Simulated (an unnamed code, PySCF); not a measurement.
# Timings for C5H7BS: r²SCAN, CCSD(T) and more

C5H7BS (SMILES CBc1cccs1) has 14 atoms, and is taken here as neutral and with spin multiplicity 1. A run at the CCSD(T)/def2-SVP level (137 basis functions) finished in 18 s in the unnamed code, on 4 threads of an Arm Neoverse V1.

Neighbour distances include: C–S 1.70 to 1.73 Å, C–C 1.38 to 1.41 Å, B–C 1.53 to 1.56 Å, C–H 1.09 to 1.10 Å. Single points, computed with the unnamed code. Each one ran with 4 threads of an Arm Neoverse V1.

| Method | Basis | Energy (hartree) | Correlation energy (hartree) | Wall time | Notes |
| --- | --- | --- | --- | --- | --- |
| MP2 | def2-TZVPP (326 functions) | −616.80000 | −1.08505 | 7.8 s | 11 frozen orbitals |
| CCSD(T) | def2-SVP (137 functions) | −616.31255 | −0.97647 | 18 s | 11 frozen orbitals |

No ratio is drawn from the two times, since the runs differ in settings.

Another geometry was used too. Neighbour distances include: C–S 1.71 to 1.75 Å, C–C 1.36 to 1.40 Å, B–C 1.53 to 1.57 Å, C–H 1.07 to 1.09 Å. TDDFT calculation with polarisability and fields on a grid, computed with PySCF 2.14.0 (with in-house routines). Settings: def2-SVPD (203 functions); density fitting; PBE0 (6 singlets and 2 triplets). Result: lowest singlet excitation 4.83 eV, HOMO–LUMO gap 5.51 eV.

Another geometry was used too. Neighbour distances include: C–S 1.71 to 1.75 Å, C–C 1.36 to 1.40 Å, B–C 1.53 to 1.58 Å, C–H 1.07 to 1.09 Å. Single point, computed with the unnamed code. Settings: def2-SVP (137 functions); no search from other starts. r²SCAN-D4 took 1.7 s on 4 threads of an Arm Neoverse V1. Result: energy −617.33774 hartree.

The CCSD(T)/def2-SVP run was launched with `dft run input.yaml --threads 4 --pin off --max-ram 7830MiB --events-out events.jsonl --progress --plain --runs-dir runs`.

Each time is the wall time of a single run on a host shared with other jobs, which makes it rough. The unnamed code was a development build of December 2026, and later builds may differ in speed. Unless noted, its times include a search for a lower state from other starts. The results hold for the settings shown, and need not be converged.
